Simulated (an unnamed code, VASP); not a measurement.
Timings for RuSi2: PBE, B3LYP and more

The system is a crystal of composition RuSi2. A run at the B3LYP level (3 atoms, 4×4×4 k mesh) needed 17 s in the unnamed code, on 2 threads of an Intel Xeon Platinum 8259CL (Cascade Lake).

Cell: 3 atoms, space group Fm-3m, edges of 4.018 Å, angles of 60°, 15.29 Å³ per atom. Single points with forces and stress, computed with the unnamed code. Settings: no spin polarisation.

Method   Basis        k mesh  Gap (eV)  Pressure (GPa)  Wall time  Hardware
PBE      PAW, 420 eV  8×8×8   none      −0.6            0.51 s     2 threads, Intel Xeon 6975P-C (Granite Rapids)
r²SCAN   PAW, 500 eV  8×8×8   none      −4.2            2.9 s      1 thread, Intel Xeon at 2.3 GHz
HF       PAW, 420 eV  4×4×4   none      −5.9            14 s       2 threads, Arm Neoverse V1
B3LYP    PAW, 420 eV  4×4×4   none      0.3             17 s       2 threads, Intel Xeon Platinum 8259CL (Cascade Lake)
PBE0     PAW, 420 eV  4×4×4   none      −6.6            10 s       2 threads, Arm Neoverse V1
PBE0     PAW, 420 eV  6×6×6   none      −7.8            20 s       1 × NVIDIA H100 + 2 threads, AMD EPYC 7R13 (Zen 3)
PBEsol0  PAW, 420 eV  4×4×4   none      −9.6            10 s       2 threads, Arm Neoverse V1

No ratio to PBE is drawn for the higher levels, since the runs differ in hardware and settings.

The cell is the same as above. Single points, computed with VASP 6.6.1. Settings: no spin polarisation.

Method  Basis                    k mesh  Gap (eV)  Pressure (GPa)  Hardware                                                 Notes
PBE     PAW (Ru_pv, Si), 520 eV  8×8×8   none      −0.6            1 MPI rank, Intel Xeon Platinum 8488C (Sapphire Rapids)
r²SCAN  PAW (Ru_pv, Si), 520 eV  8×8×8   none      −3.9            1 MPI rank, Intel Xeon Platinum 8488C (Sapphire Rapids)
HSE06   PAW (Ru_pv, Si), 400 eV  6×6×6   none      −7.8            1 MPI rank, Intel Xeon Platinum 8375C (Ice Lake)         also fields on a grid

The B3LYP run was launched with:
    dft run input.yaml --threads 2 --pin off --max-ram 5632MiB --backend cpu --events-out ev --progress --plain --runs-dir out

Each time is the wall time of a single run on a host shared with other jobs, which makes it rough. Other jobs may have used the GPU too. The times of the unnamed code are those of a development build of December 2026. The 4×4×4 mesh is coarse, and a denser one would cost more. Results belong to these settings; their convergence is not shown here.
